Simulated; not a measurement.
# Timings for AsO: PBE, CCSD(T) and more

AsO (SMILES O=[As]) has 2 atoms, and is taken here as neutral and with spin multiplicity 2. A run at the CCSD(T)/def2-QZVPP level (146 basis functions) finished in 8.6 s, on one NVIDIA H100 GPU and 2 threads of an AMD EPYC 7R13 (Zen 3). Every run below took under a minute.

Neighbour distances: As–O 1.62 Å. Single points, run with an electronic-structure code. Settings: unrestricted.

| Method | Basis | Energy (hartree) | Correlation energy (hartree) | Dipole (D) | Wall time | Hardware | Notes |
| --- | --- | --- | --- | --- | --- | --- | --- |
| BLYP-D4 | def2-TZVPP (79 functions) | −2311.14577 | – | – | 1.1 s | 2 threads, AMD EPYC 7R13 (Zen 3) |  |
| revPBE-D4 | def2-TZVPP (79 functions) | −2310.89649 | – | – | 1.4 s | 2 threads, AMD EPYC 7R13 (Zen 3) |  |
| B97M-V | def2-TZVPP (79 functions) | −2310.64747 | – | – | 3.5 s | 2 threads, AMD EPYC 7R13 (Zen 3) |  |
| r²SCAN-D4 | def2-TZVPP (79 functions) | −2311.04141 | – | 2.44 | 2.9 s | 2 threads, AMD EPYC 7R13 (Zen 3) | also forces |
| HF | cc-pVTZ-DK (73 functions) | −2333.93746 | – | – | 5.5 s | 2 threads, AMD EPYC 7R13 (Zen 3) | density fitting |
| HSE06-D4 | def2-TZVPP (79 functions) | −2310.73137 | – | – | 2.0 s | 2 threads, AMD EPYC 7R13 (Zen 3) |  |
| PBE0-D4 | def2-TZVPP (79 functions) | −2310.73255 | – | – | 1.2 s | 2 threads, AMD EPYC 7R13 (Zen 3) |  |
| r²SCANh-D4 | def2-TZVPP (79 functions) | −2311.02752 | – | – | 3.4 s | 2 threads, AMD EPYC 7R13 (Zen 3) |  |
| B2PLYP | def2-TZVPP (79 functions) | −2310.67657 | – | – | 4.4 s | 2 threads, AMD EPYC 7R13 (Zen 3) | 10 frozen orbitals |
| RPA@PBE | def2-TZVPP (79 functions) | −2309.72991 | −0.71783 | – | 1.3 s | 2 threads, AMD EPYC 7R13 (Zen 3) | 10 frozen orbitals |
| CCSD(T) | def2-TZVPP (79 functions) | −2309.54573 | −0.48890 | – | 14 s | 2 threads, AMD EPYC 7R13 (Zen 3) | 10 frozen orbitals |
| CCSD(T) | def2-QZVPP (146 functions) | −2309.87761 | −0.77098 | – | 8.6 s | 1 × NVIDIA H100 + 2 threads, AMD EPYC 7R13 (Zen 3) | 10 frozen orbitals |

No ratio to BLYP-D4/def2-TZVPP is drawn for the higher levels, because of different hardware or settings or searches for a lower state. ⟨S²⟩ of the unrestricted determinant reaches 1.29, against 0.75 for a pure spin state. The T1 diagnostic reaches 0.070, so coupled cluster is less dependable here than usual.

The starting geometry is the same as above. Geometry optimisations, computed with an electronic-structure code. Settings: def2-TZVPP (79 functions); unrestricted. Each run used 2 threads of an Intel Xeon Platinum 8259CL (Cascade Lake).

| Method | Energy (hartree) | Dipole (D) | Wall time | Notes |
| --- | --- | --- | --- | --- |
| PBE-D4 | −2310.68391 | 2.45 | 8.8 s |  |
| r²SCAN-D4 | −2311.04148 | 2.47 | 15 s |  |
| B3LYP-D4 | −2311.13046 | 2.69 | 15 s |  |
| B2PLYP | −2310.67700 | – | 43 s | 10 frozen orbitals |

No ratio to PBE-D4 is drawn for r²SCAN-D4, B3LYP-D4 or B2PLYP, because of possibly different numbers of steps.

The CCSD(T)/def2-QZVPP run was launched with `dft run in.yaml --threads 2 --pin off --events-out ev --progress --plain --max-ram 32768MiB --backend cuda --devices 0, --max-vram 18GiB`.

Times are wall-clock times, each measured once on a host shared with other jobs, which makes it rough. Other jobs may have used the GPU too. The program was a development build of December 2026, and later builds may differ in speed. Unless noted, its times include a search for a lower state from other starts. The results hold for the settings shown, and need not be converged.
